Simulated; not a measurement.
# How long does r²SCAN take for Zn2SbN3?

The system is a crystal of composition Zn2SbN3. A relaxation of cell and atoms at the r²SCAN+rVV10 level (6 atoms, 6×6×6 k mesh) finished in 52 s, on 2 threads of an Arm Neoverse V2.

Starting cell: 6 atoms, space group R-3m, edges of 4.190 Å, angles of 84.6°, 12.10 Å³ per atom. Relaxation of cell and atoms, computed with an electronic-structure code. Further output: fields on a grid. Settings: plane waves to 500 eV with PAW; a 6×6×6 k mesh; no spin polarisation. r²SCAN+rVV10 took 52 s on 2 threads of an Arm Neoverse V2. Result: relaxed volume 12.00 Å³/atom, no gap.

Starting cell: 6 atoms, space group R-3m, edges of 4.644 Å, angles of 64.5°, 12.96 Å³ per atom. Relaxation of cell and atoms, computed with an electronic-structure code. Settings: plane waves to 420 eV with PAW; a 6×6×6 k mesh; no spin polarisation. PBEsol took 48 s on 2 threads of an Arm Neoverse V2. Result: relaxed volume 12.10 Å³/atom, no gap.

The r²SCAN+rVV10 run was launched with `dft run input.yaml --threads 2 --pin off --max-ram 2211MiB --backend cpu --events-out ev --progress --plain --runs-dir out`.

Each time is the wall time of a single run on a shared host, where other jobs can slow it. The times of the program are those of a development build of December 2026. The results hold for the settings shown, and need not be converged.
